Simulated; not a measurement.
# The cost of calculations on C13H30Si13

C13H30Si13 has 56 atoms, and is taken here with a charge of +1 and with spin multiplicity 2. A run at the PBE0-D4/def2-SVP level (566 basis functions) finished in 11 s, on one NVIDIA H100 GPU and 2 threads of an AMD EPYC 7R13 (Zen 3).

Neighbour distances include: Si–Si 2.32 to 2.36 Å, Si–C 1.90 to 1.93 Å, C–C 1.52 to 1.60 Å, Si–H 1.50 to 1.51 Å. Single points, run with an electronic-structure code. Settings: def2-SVP (566 functions); unrestricted; no search from other starts; density fitting. Hardware for each run: one NVIDIA H100 GPU and 2 threads of an AMD EPYC 7R13 (Zen 3).

| Method | Energy (hartree) | Wall time | Notes |
| --- | --- | --- | --- |
| PBE-D4 | −4272.74909 | 8.5 s | started from an earlier run |
| LC-ωPBE | −4273.68160 | 14 s | started from an earlier run |
| PBE0-D4 | −4273.20389 | 11 s |  |

No ratio to PBE-D4 is drawn for LC-ωPBE or PBE0-D4, because of different settings or a start from an earlier run.

The starting geometry is the same as above. Geometry optimisation, run with an electronic-structure code. Settings: def2-SVP (566 functions); unrestricted; no search from other starts; density fitting. r²SCAN-D4 took 68 s on one NVIDIA H100 GPU and 2 threads of an AMD EPYC 7R13 (Zen 3). Result: energy −4274.67973 hartree.

The PBE0-D4 run was launched with `dft run in.yaml --threads 2 --pin off --events-out ev --progress --plain --max-ram 32768MiB --backend cuda --devices 0, --max-vram 18GiB`.

Each time is the wall time of a single run on a shared host, where other jobs can slow it. Other jobs may have used the GPU too. The times of the program are those of a development build of December 2026. The results hold for the settings shown, and need not be converged.
